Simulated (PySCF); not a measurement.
# The cost of calculations on C3H6O2Si

C3H6O2Si (SMILES O=C1COC[SiH2]1) has 12 atoms, and is taken here as neutral and with spin multiplicity 1. An NMR calculation at the B3LYP/pcSseg-1 level (139 basis functions) finished in 12 s in PySCF, on 1 thread of an Arm Neoverse V1.

Neighbour distances include: Si–C 1.90 to 1.95 Å, C–O 1.20 to 1.42 Å, C–C 1.53 Å, Si–H 1.49 Å. NMR calculations, run with PySCF 2.14.0 (with in-house routines). Settings: pcSseg-1 (139 functions); density fitting. Each run used 1 thread of an Arm Neoverse V1.

| Method | Mean C shielding (ppm) | Mean H shielding (ppm) | HOMO–LUMO gap (eV) | Wall time |
| --- | --- | --- | --- | --- |
| OPBE | 58.9 | 27.37 | 2.74 | 19 s |
| PBE | 47.2 | 27.33 | 2.69 | 19 s |
| B3LYP | 46.9 | 27.63 | 4.72 | 12 s |
| PBE0 | 53.4 | 27.47 | 5.16 | 12 s |
| mPW1PW91 | 52.6 | 27.53 | 5.19 | 12 s |

On like hardware and at like settings, PBE0 took about 0.62 times as long as PBE. A ratio under one can come from fewer iterations or a quieter host.

Each time is the wall time of a single run on a host shared with other jobs, which makes it rough. Results belong to these settings; their convergence is not shown here.
